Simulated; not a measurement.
# YbSn3 at 2 levels of theory: results, times and hardware

The system is a periodic cell of composition YbSn3. A run at the r²SCAN level (32 atoms, 2×2×2 shifted k mesh) finished in 14 s, on 8 threads of an Arm Neoverse V1. Every run below took under a minute.

Cell: 32 atoms, space group Pm-3m, edges of 9.267 Å, angles of 90°, 24.87 Å³ per atom. Single point with forces, stress and fields on a grid, run with an electronic-structure code. Settings: plane waves to 420 eV with PAW; a 2×2×2 shifted k mesh; no spin polarisation. PBEsol took 4.7 s on 8 threads of an Arm Neoverse V2. Result: no gap, pressure 0.0 GPa.

Another cell: 32 atoms, space group Pm-3m, edges of 9.367 Å, angles of 90°, 25.69 Å³ per atom. Single point with forces, stress and fields on a grid, computed with an electronic-structure code. Settings: plane waves to 500 eV with PAW; a 2×2×2 shifted k mesh; no spin polarisation. r²SCAN took 14 s on 8 threads of an Arm Neoverse V1. Result: no gap, pressure −0.1 GPa.

The r²SCAN run was launched with `dft run input.yaml --threads 8 --pin off --max-ram 14336MiB --backend cpu --events-out ev --progress --plain --runs-dir out`.

Each time is the wall time of a single run on a shared host, where other jobs can slow it. The program was a development build of December 2026, and later builds may differ in speed. The results hold for the settings shown, and need not be converged.
